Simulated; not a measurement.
# Ca6O5: results and run times by method

Ca6O5 has 11 atoms, and is taken here with a charge of −1 and with spin multiplicity 2. A run at the PBE0-D4/def2-SVP level (214 basis functions) finished in 31 s, on 4 threads of an AMD EPYC 7B13 (Zen 3). Every run below took under a minute.

Neighbour distances: Ca–Ca 3.17 to 4.31 Å, Ca–O 2.05 to 2.35 Å, O–O 1.53 Å. Single points, computed with an electronic-structure code. Settings: def2-SVP (214 functions); unrestricted; no search from other starts. Each run used 4 threads of an AMD EPYC 7B13 (Zen 3).

| Method | Energy (hartree) | Wall time | Notes |
| --- | --- | --- | --- |
| PBE-D4 | −4439.67106 | 14 s | started from an earlier run |
| PBE0-D4 | −4439.89407 | 31 s |  |
| r²SCANh-D4 | −4440.94133 | 56 s | started from an earlier run |

No ratio to PBE-D4 is drawn for PBE0-D4 or r²SCANh-D4, because of different settings or a start from an earlier run. The highest filled level lies above zero in at least one run, where the extra charge is then held only by the finite basis.

The PBE0-D4 run was launched with `dft run in.yaml --threads 4 --pin off --events-out ev --progress --plain --max-ram 6963MiB`.

Times are wall-clock times, each measured once on a shared host, where other jobs can slow it. The program was a development build of December 2026, and later builds may differ in speed. Results belong to these settings; their convergence is not shown here.
